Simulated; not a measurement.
# How long does PBE0 take for Ca2Ta2O7?

The system is a periodic cell of composition Ca2Ta2O7. A run at the PBE0 level (22 atoms, 4×4×4 k mesh) needed 70 s, on 6 threads of an AMD EPYC 9R45 (Zen 5).

Starting cell: 22 atoms, space group Fd-3m, edges of 7.333 Å, angles of 60°, 12.67 Å³ per atom. Relaxations of the atoms, computed with an electronic-structure code. Further output: populations and field gradients. Settings: a 4×4×4 k mesh; no spin polarisation.

| Method | Basis | Gap (eV) | Wall time | Hardware |
| --- | --- | --- | --- | --- |
| PBE | PAW, 420 eV | 2.38 | 30 s | 1 thread, Intel Xeon 6975P-C (Granite Rapids) |
| r²SCAN | PAW, 500 eV | 2.78 | 78 s | 4 threads, Arm Neoverse N1 |

No cost ratio is given, since the runs differ in hardware and settings.

Another cell: 22 atoms, space group Fd-3m, edges of 7.376 Å, angles of 60°, 12.90 Å³ per atom. Single point with forces, stress, DOS, Bader charges, populations and fields on a grid, computed with an electronic-structure code. Settings: plane waves to 420 eV with PAW (an earlier set); a 4×4×4 k mesh; no spin polarisation. PBE0 took 70 s on 6 threads of an AMD EPYC 9R45 (Zen 5). Result: gap 4.57 eV, pressure −0.5 GPa, largest force 0.106 eV/Å.

The PBE0 run was launched with `dft run input.yaml --threads 6 --pin off --max-ram 14336MiB --backend cpu --events-out ev --progress --plain --runs-dir out`.

Each time is the wall time of a single run on a shared host, where other jobs can slow it. The program was a development build of December 2026, and later builds may differ in speed. Gaps are read on the k mesh, which can miss the band edges. Results belong to these settings; their convergence is not shown here.
